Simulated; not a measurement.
Timings for CHLiOSe: PBE0 and CCSD(T)

CHLiOSe has 5 atoms, and is taken here as neutral and with spin multiplicity 1. A run at the CCSD(T)/def2-TZVPP level (143 basis functions) needed 40 s, on 2 threads of an Intel Xeon at 2.5 GHz (Skylake/Cascade Lake). Every run below took under a minute.

Neighbour distances: Li–Se 2.30 Å, C–O 1.14 Å, Li–O 2.05 Å, Se–H 1.47 Å. Single points, computed with an electronic-structure code. Hardware for each run: 2 threads of an Intel Xeon at 2.5 GHz (Skylake/Cascade Lake).

Method   Basis                       Energy (hartree)  Correlation energy (hartree)  HOMO–LUMO gap (eV)  Dipole (D)  Wall time  Notes
PBE0     def2-TZVPD (160 functions)  −2522.64617       –                             4.09                6.42        6.3 s      also forces
CCSD(T)  def2-TZVPP (143 functions)  −2521.42350       −0.71667                      –                   –           40 s       11 frozen orbitals

No cost ratio is given, since the runs differ in settings.

The CCSD(T)/def2-TZVPP run was launched with:
    dft run input.yaml --threads 2 --pin off --max-ram 4350MiB --events-out events.jsonl --progress --plain --runs-dir runs

Times are wall-clock times, each measured once on a shared host, where other jobs can slow it. The program was a development build of December 2026, and later builds may differ in speed. Unless noted, its times include a search for a lower state from other starts. The results hold for the settings shown, and need not be converged.
